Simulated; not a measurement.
# C4H3Cl: results and run times by method

C4H3Cl (SMILES ClC1=CC=C1) has 8 atoms, and is taken here as neutral and with spin multiplicity 1. A run at the CCSD(T)/cc-pVDZ level (89 basis functions) finished in 29 s, on 1 thread of an Arm Neoverse V2.

Neighbour distances: C–Cl 1.69 Å, C–C 1.33 to 1.57 Å, C–H 1.08 Å. Single points, computed with an electronic-structure code. Settings: cc-pVDZ (89 functions). Hardware for each run: 1 thread of an Arm Neoverse V2.

| Method | Energy (hartree) | Correlation energy (hartree) | HOMO–LUMO gap (eV) | Wall time | Notes |
| --- | --- | --- | --- | --- | --- |
| PBE | −613.91149 | – | 1.92 | 6.9 s |  |
| revPBE | −614.17897 | – | 1.94 | 6.9 s |  |
| r²SCAN | −614.17183 | – | 2.13 | 15 s |  |
| HF | −612.57942 | – | 10.06 | 3.3 s |  |
| B3LYP | −614.30816 | – | 3.56 | 8.7 s |  |
| HSE06 | −613.94547 | – | 3.18 | 9.0 s |  |
| ωB97M-V | −614.21265 | – | 8.46 | 76 s |  |
| PBE-QIDH | −613.79175 | – | – | 12 s | 9 frozen orbitals |
| MP2 | −613.23394 | −0.65452 | – | 4.2 s | 9 frozen orbitals |
| RPA@PBE | −613.57192 | −1.02930 | – | 13 s | 9 frozen orbitals |
| CCSD(T) | −613.30268 | −0.72326 | – | 29 s | 9 frozen orbitals |

At the same numerical settings on the same kind of machine, r²SCAN took about 2.1 times as long as PBE, B3LYP about 1.3 times and MP2 about 0.61 times. A ratio under one can come from fewer iterations or a quieter host. No ratio to PBE is drawn for the other higher levels, because of different settings or possibly different loads on the hosts. MP2 gives 90 % of the correlation energy of CCSD(T).

The CCSD(T) run was launched with `dft run input.yaml --threads 1 --pin off --max-ram 2610MiB --events-out events.jsonl --progress --plain --runs-dir runs`.

Each time is the wall time of a single run on a shared host, where other jobs can slow it. The program was a development build of December 2026, and later builds may differ in speed. Unless noted, its times include a search for a lower state from other starts. The results hold for the settings shown, and need not be converged.
